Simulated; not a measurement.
Timings for In31GeAs32: PBEsol and HSE06

The system is a supercell of composition In31GeAs32 with a charge of −1 per cell. A run at the HSE06 level (64 atoms, 1×1×1 shifted k mesh) took 80 s, on one NVIDIA GB300 GPU and 8 threads of an Arm Neoverse V2.

Cell: 64 atoms, edges of 12.175 Å, angles of 90°, 28.20 Å³ per atom. Single point with forces, populations and analysis of states, run with an electronic-structure code. Settings: plane waves to 420 eV with PAW; a 1×1×1 shifted k mesh; no spin polarisation; symmetry off. HSE06 took 80 s on one NVIDIA GB300 GPU and 8 threads of an Arm Neoverse V2. Result: largest force 0.172 eV/Å.

At one k point in this cell, the results of HSE06 may be off.

Starting cell: 64 atoms, edges of 12.175 Å, angles of 90°, 28.20 Å³ per atom. Its atoms' positions may differ from those above. Relaxation of the atoms, run with an electronic-structure code. Further output: populations. Settings: plane waves to 420 eV with PAW; a 1×1×1 shifted k mesh; no spin polarisation; symmetry off. PBEsol took 8.2 s on one NVIDIA GB300 GPU and 8 threads of an Arm Neoverse V2. Result: gap 0.35 eV.

The HSE06 run was launched with:
    dft run in.yaml --threads 8 --pin off --max-ram 118750MiB --runs-dir r --events-out ev --progress --plain --backend cuda --devices 0,

Each time is the wall time of a single run on a host shared with other jobs, which makes it rough. Other jobs may have used the GPU too. The times of the program are those of a development build of December 2026. Gaps lie between the cell's highest filled and lowest empty level on the k mesh. The results hold for the settings shown, and need not be converged.
